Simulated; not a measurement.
# The cost of calculations on K3S2

K3S2 has 5 atoms, and is taken here as neutral and with spin multiplicity 2. A run at the CCSD(T)/def2-TZVP level (173 basis functions) finished in 3.7 min, on 4 threads of an Arm Neoverse V1, building on an earlier run.

Neighbour distances: K–K 4.14 to 4.15 Å, K–S 2.96 Å. Single points, computed with an electronic-structure code. Settings: unrestricted; no search from other starts. Each one ran with 4 threads of an Arm Neoverse V1.

| Method | Basis | Energy (hartree) | Correlation energy (hartree) | Wall time | Notes |
| --- | --- | --- | --- | --- | --- |
| LDA | def2-TZVP (173 functions) | −2588.38367 | – | 2.3 s | started from an earlier run |
| revPBE-D4 | def2-TZVP (173 functions) | −2595.87126 | – | 5.5 s | started from an earlier run |
| r²SCAN-D4 | def2-TZVP (173 functions) | −2596.16083 | – | 14 s | started from an earlier run |
| HF | STO-3G (57 functions) | −2565.71102 | – | 0.60 s |  |
| LC-ωPBE | def2-TZVP (173 functions) | −2595.63561 | – | 17 s | started from an earlier run |
| PBE0-D4 | def2-TZVP (173 functions) | −2595.52901 | – | 8.0 s | started from an earlier run |
| RPA@PBE | def2-TZVP (173 functions) | −2593.97617 | −1.35242 | 7.5 s | 25 frozen orbitals; started from an earlier run |
| CCSD(T) | def2-TZVP (173 functions) | −2593.60402 | −0.93181 | 3.7 min | 25 frozen orbitals; started from an earlier run |

No ratio to LDA/def2-TZVP is drawn for the higher levels, because of different settings or a start from an earlier run. ⟨S²⟩ of the unrestricted determinant reaches 1.17, against 0.75 for a pure spin state.

The CCSD(T)/def2-TZVP run was launched with `dft run in.yaml --threads 4 --pin off --events-out ev --progress --plain --max-ram 4787MiB`.

Times are wall-clock times, each measured once on a host shared with other jobs, which makes it rough. The program was a development build of December 2026, and later builds may differ in speed. Results belong to these settings; their convergence is not shown here.
